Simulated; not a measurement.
# BaCaI4 at 5 levels of theory: results, times and hardware

The system is a crystal of composition BaCaI4. A run at the HSE06 level (6 atoms, 2×2×4 k mesh) took 2.1 min, on 4 threads of an Arm Neoverse V2. Every run below took under five minutes.

Cell: 6 atoms, space group Cmmm, edges of 7.784, 7.784 and 4.912 Å, angles of 90°, 90° and 90.1°, 49.60 Å³ per atom. Single points with forces, stress and bands on a path, computed with an electronic-structure code. Settings: no spin polarisation. Each one ran with 4 threads of an Arm Neoverse V2.
- PBE (plane waves to 420 eV with PAW; 4×4×6 mesh): 22 s; gap 3.28 eV, pressure 0.2 GPa, largest force 0.028 eV/Å
- r²SCAN (plane waves to 500 eV with PAW; 4×4×6 mesh; also fields on a grid): 31 s; gap 3.75 eV, pressure 0.0 GPa, largest force 0.003 eV/Å
- HSE06 (plane waves to 420 eV with PAW; 2×2×4 mesh): 2.1 min; gap 4.27 eV, pressure 0.1 GPa, largest force 0.042 eV/Å
- PBE0 (plane waves to 420 eV with PAW; 2×2×4 mesh): 2.2 min; gap 4.99 eV, pressure 0.1 GPa, largest force 0.041 eV/Å

No ratio to PBE is drawn for r²SCAN, HSE06 or PBE0, since the runs differ in settings.

Starting cell: 6 atoms, space group Cmmm, edges of 7.814, 7.814 and 4.947 Å, angles of 90°, 90° and 90.1°, 50.34 Å³ per atom. Relaxations of cell and atoms, computed with an electronic-structure code. Settings: a 4×4×6 k mesh; no spin polarisation. Each run used 4 threads of an Arm Neoverse V2.
- PBEsol (plane waves to 420 eV with PAW; also fields on a grid): 69 s; relaxed volume 47.43 Å³/atom, gap 3.19 eV
- r²SCAN (plane waves to 500 eV with PAW): 94 s; relaxed volume 49.60 Å³/atom, gap 3.75 eV

No cost ratio is given, since the runs differ in settings.

The HSE06 run was launched with `dft run input.yaml --threads 4 --pin off --max-ram 5529MiB --backend cpu --events-out ev --progress --plain --runs-dir out`.

Times are wall-clock times, each measured once on a host shared with other jobs, which makes it rough. The times of the program are those of a development build of December 2026. Gaps are read on the k mesh, which can miss the band edges. Results belong to these settings; their convergence is not shown here.
